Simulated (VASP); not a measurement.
# GdN at 2 levels of theory: results, times and hardware

The system is a periodic cell of composition GdN. A run at the r²SCAN level (2 atoms, 5×5×5 k mesh) finished in 4.5 min in VASP, with 1 MPI rank on an Intel Xeon.

Cell: 2 atoms, edges of 3.528 Å, angles of 60°, 15.53 Å³ per atom. Single point with forces, stress and populations, run with VASP 6.6.1. Settings: plane waves to 800 eV with PAW (Gd, N); a 5×5×5 k mesh; spin-polarised. r²SCAN took 4.5 min with 1 MPI rank on an Intel Xeon. Result: no gap, pressure −1.4 GPa, largest force 0.008 eV/Å, net moment 7.00 μB.

The time of r²SCAN includes a first step with PBE, which took 2.6 min.

Another cell: 2 atoms, space group I4mm, edges of 3.488 Å, angles of 60°, 15.00 Å³ per atom. Single point with forces, stress and populations, run with VASP 6.6.1. Settings: plane waves to 600 eV with PAW (Gd, N); a 3×3×3 k mesh; spin-polarised. PBE took 1.7 min with 1 MPI rank on an Intel Xeon Platinum 8259CL (Cascade Lake). Result: gap 0.41 eV, pressure 13.2 GPa, largest force 2.639 eV/Å, net moment 7.00 μB.

The forces show that the atoms are well away from equilibrium.

Each step of the r²SCAN run was launched with `mpirun -np 1 vasp_std > vasp.out`.

Each time is the wall time of a single run on a host shared with other jobs, which makes it rough. Gaps are read on the k mesh, which can miss the band edges. The 3×3×3 mesh is coarse, and a denser one would cost more. Results belong to these settings; their convergence is not shown here.
